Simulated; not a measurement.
# Mg3S4: results and run times by method

Mg3S4 has 7 atoms, and is taken here with a charge of −1 and with spin multiplicity 2. A run at the RPA@PBE/def2-TZVPD level (289 basis functions) needed 23 s, on 4 threads of an Arm Neoverse V2, building on an earlier run. Every run below took under a minute.

Neighbour distances: S–S 2.14 Å, Mg–S 2.34 to 2.44 Å, Mg–Mg 3.52 Å. No bond of normal length joins Mg2S4 and Mg, which come within 3.28 Å. Single points, run with an electronic-structure code. Settings: def2-TZVPD (289 functions); unrestricted; no search from other starts; started from an earlier run. Each run used 4 threads of an Arm Neoverse V2.

| Method | Energy (hartree) | Correlation energy (hartree) | Wall time | Notes |
| --- | --- | --- | --- | --- |
| PBE-D4 | −2192.28580 | – | 11 s | also forces |
| B97M-V | −2192.76472 | – | 43 s |  |
| r²SCAN-D4 | −2193.12949 | – | 29 s |  |
| HF | −2189.23577 | – | 28 s |  |
| PBE0-D4 | −2192.45722 | – | 19 s |  |
| MP2 | −2190.49891 | −1.26311 | 20 s | 23 frozen orbitals |
| RPA@PBE | −2191.19484 | −2.04779 | 23 s | 23 frozen orbitals |

No ratio to PBE-D4 is drawn for the higher levels, since the runs differ in settings. ⟨S²⟩ of the unrestricted determinant reaches 1.01, against 0.75 for a pure spin state.

The RPA@PBE run was launched with `dft run in.yaml --threads 4 --pin off --events-out ev --progress --plain --max-ram 4787MiB`.

Times are wall-clock times, each measured once on a shared host, where other jobs can slow it. The program was a development build of December 2026, and later builds may differ in speed. Results belong to these settings; their convergence is not shown here.
